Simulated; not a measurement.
# GeSi3H9Cl at 3 levels of theory: results, times and hardware

GeSi3H9Cl (SMILES [SiH3][SiH](Cl)[SiH2][GeH3]) has 14 atoms, and is taken here as neutral and with spin multiplicity 1. A run at the CCSD(T)/def2-SVP level (149 basis functions) finished in 63 s, on 2 threads of an Intel Xeon at 2.5 GHz (Skylake/Cascade Lake).

Neighbour distances include: Ge–Si 2.40 Å, Si–Cl 2.11 Å, Si–Si 2.35 Å, Ge–H 1.55 Å. Single points, computed with an electronic-structure code. Each one ran with 2 threads of an Intel Xeon at 2.5 GHz (Skylake/Cascade Lake).
- MP2 (def2-TZVPP, 342 functions; 29 frozen orbitals): 41 s; energy −3407.82184 hartree, correlation energy −0.82878 hartree
- CCSD(T) (def2-SVP, 149 functions; 29 frozen orbitals): 63 s; energy −3407.03207 hartree, correlation energy −0.76972 hartree

No ratio is drawn from the two times, since the runs differ in settings.

Another geometry was used too. Neighbour distances include: Ge–Si 2.34 Å, Si–Cl 2.06 Å, Si–Si 2.33 to 2.34 Å, Ge–H 1.50 Å. Single point, computed with an electronic-structure code. Settings: def2-SVP (149 functions); no search from other starts. r²SCAN-D4 took 6.6 s on 2 threads of an Intel Xeon at 2.5 GHz (Skylake/Cascade Lake). Result: energy −3410.33351 hartree, HOMO–LUMO gap 5.54 eV.

The CCSD(T)/def2-SVP run was launched with `dft run input.yaml --threads 2 --pin off --max-ram 5220MiB --events-out events.jsonl --progress --plain --runs-dir runs`.

Each time is the wall time of a single run on a shared host, where other jobs can slow it. The program was a development build of December 2026, and later builds may differ in speed. Unless noted, its times include a search for a lower state from other starts. Results belong to these settings; their convergence is not shown here.
